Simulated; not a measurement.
# CaTiSe3 at 2 levels of theory: results, times and hardware

The system is a crystal of composition CaTiSe3. A relaxation of cell and atoms at the r²SCAN level (5 atoms, 6×6×6 k mesh) took 2.3 min, on 1 thread of an Intel Xeon Platinum 8375C (Ice Lake). Every run below took under ten minutes.

Starting cell: 5 atoms, space group R3m, edges of 5.058 Å, angles of 87.5°, 25.81 Å³ per atom. Relaxation of cell and atoms, computed with an electronic-structure code. Settings: plane waves to 500 eV with PAW; a 6×6×6 k mesh; no spin polarisation. r²SCAN took 2.3 min on 1 thread of an Intel Xeon Platinum 8375C (Ice Lake). Result: relaxed volume 25.83 Å³/atom, gap 0.16 eV.

Starting cell: 5 atoms, space group R3m, edges of 4.492 Å, angles of 89.9°, 18.13 Å³ per atom. Relaxation of cell and atoms, run with an electronic-structure code. Settings: plane waves to 420 eV with PAW; a 6×6×6 k mesh; no spin polarisation. LDA took 6.2 min on 1 thread of an Intel Xeon at 2.5 GHz (Skylake/Cascade Lake). Result: relaxed volume 23.67 Å³/atom, no gap.

The r²SCAN run was launched with `dft run input.yaml --threads 1 --pin off --max-ram 2560MiB --backend cpu --events-out ev --progress --plain --runs-dir out`.

Times are wall-clock times, each measured once on a host shared with other jobs, which makes it rough. The times of the program are those of a development build of December 2026. Gaps are read on the k mesh, which can miss the band edges. Results belong to these settings; their convergence is not shown here.
